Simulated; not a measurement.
How long does HSE06 take for BSi54?

The system is a supercell of composition BSi54. A run at the HSE06 level (55 atoms, 1×1×1 shifted k mesh) finished in 78 s, on 8 threads of an Intel Xeon 6975P-C (Granite Rapids), building on an earlier run. Every run below took under five minutes.

Cell: 55 atoms, edges of 11.603 Å, angles of 60°, 20.08 Å³ per atom. Single points with forces, run with an electronic-structure code. Settings: spin-polarised; total moment held. Each one ran with 8 threads of an Intel Xeon 6975P-C (Granite Rapids).

Method  Basis                         k mesh         Gap (eV)  Largest force (eV/Å)  Net moment (μB)  Wall time  Notes
r²SCAN  PAW (an earlier set), 500 eV  2×2×2 shifted  0.06      0.197                 1.00             42 s
HSE06   PAW (an earlier set), 420 eV  1×1×1 shifted  –         0.277                 –                78 s       started from an earlier run; also populations, field gradients and analysis of states

No ratio is drawn from the two times, since the runs differ in settings. At one k point in this cell, the results of HSE06 may be off.

The HSE06 run was launched with:
    dft run input.yaml --threads 8 --pin off --max-ram 18841MiB --backend cpu --events-out ev --progress --plain --runs-dir out

Times are wall-clock times, each measured once on a shared host, where other jobs can slow it. The program was a development build of December 2026, and later builds may differ in speed. With spin, its times can include a search for a lower state. Gaps lie between the cell's highest filled and lowest empty level on the k mesh. The results hold for the settings shown, and need not be converged.
